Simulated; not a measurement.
# Mg4Te4 at 5 levels of theory: results, times and hardware

Mg4Te4 has 8 atoms, and is taken here as neutral and with spin multiplicity 3, which need not be its ground state. A run at the HSE06-D4/def2-TZVP level (328 basis functions) finished in 43 s, on 4 threads of an Arm Neoverse V1, building on an earlier run. Every run below took under a minute.

Neighbour distances: Mg–Te 2.78 to 2.88 Å, Mg–Mg 3.03 to 3.32 Å. Single points, run with an electronic-structure code. Settings: def2-TZVP (328 functions); unrestricted; no search from other starts; core potential; started from an earlier run. Each one ran with 4 threads of an Arm Neoverse V1.
- PBE-D4: 23 s; energy −1872.30763 hartree
- r²SCAN-D4: 55 s; energy −1873.13823 hartree
- HF: 55 s; energy −1866.82556 hartree
- HSE06-D4: 43 s; energy −1872.42979 hartree
- PBE0-D4: 50 s; energy −1872.45632 hartree

No ratio to PBE-D4 is drawn for r²SCAN-D4, HSE06-D4 or PBE0-D4, because of a start from an earlier run.

The HSE06-D4 run was launched with `dft run in.yaml --threads 4 --pin off --events-out ev --progress --plain --max-ram 6963MiB`.

Times are wall-clock times, each measured once on a shared host, where other jobs can slow it. The times of the program are those of a development build of December 2026. Results belong to these settings; their convergence is not shown here.
